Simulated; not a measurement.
# The cost of calculations on LuP

The system is a crystal of composition LuP. A run at the r²SCAN level (2 atoms, 10×10×10 k mesh) took 11 s, on 2 threads of an Arm Neoverse V2. Every run below took under a minute.

Cell: 2 atoms, space group P-6m2, edges of 3.819, 3.819 and 3.476 Å, angles of 90°, 90° and 120°, 21.96 Å³ per atom. Single points with forces, stress and populations, run with an electronic-structure code. Settings: a 10×10×10 k mesh; no spin polarisation. Hardware for each run: 2 threads of an Arm Neoverse V2.

| Method | Basis | Gap (eV) | Pressure (GPa) | Wall time | Notes |
| --- | --- | --- | --- | --- | --- |
| LDA | PAW, 420 eV | none | −5.9 | 4.3 s |  |
| PBEsol | PAW, 420 eV | none | −3.4 | 4.5 s |  |
| r²SCAN | PAW, 500 eV | none | −0.5 | 11 s | also fields on a grid |

No ratio to LDA is drawn for r²SCAN, since the runs differ in settings.

The r²SCAN run was launched with `dft run input.yaml --threads 2 --pin off --max-ram 2662MiB --backend cpu --events-out ev --progress --plain --runs-dir out`.

Times are wall-clock times, each measured once on a shared host, where other jobs can slow it. The times of the program are those of a development build of December 2026. The results hold for the settings shown, and need not be converged.
